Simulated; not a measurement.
# C4H2F4: results and run times by method

C4H2F4 (SMILES FC(F)=CC=C(F)F) has 10 atoms, and is taken here as neutral and with spin multiplicity 3, which need not be its ground state. A run at the PBE0/def2-mTZVPP level (182 basis functions) finished in 6.5 s, on 4 threads of an Arm Neoverse V2. Every run below took under ten seconds.

Neighbour distances: C–F 1.31 Å, C–C 1.32 to 1.44 Å, C–H 1.08 Å. Single point, computed with an electronic-structure code. Settings: def2-mTZVP (158 functions); restricted open-shell. PBEsol-D3(BJ)-ATM took 8.5 s on 4 threads of an Arm Neoverse V2. Result: energy −550.67498 hartree.

Another geometry was used too. Neighbour distances: C–F 1.21 to 1.35 Å, C–C 1.27 to 1.47 Å, C–H 1.05 to 1.10 Å. The geometry need not be a minimum. Single point with forces, run with an electronic-structure code. Settings: def2-mTZVPP (182 functions); unrestricted. PBE0 took 6.5 s on 4 threads of an Arm Neoverse V2. Result: energy −552.44218 hartree, dipole 1.38 D.

The PBE0/def2-mTZVPP run was launched with `dft run in.yaml --threads 4 --pin off --events-out ev --progress --plain --max-ram 11315MiB`.

Times are wall-clock times, each measured once on a host shared with other jobs, which makes it rough. The program was a development build of December 2026, and later builds may differ in speed. Unless noted, its times include a search for a lower state from other starts. Results belong to these settings; their convergence is not shown here.
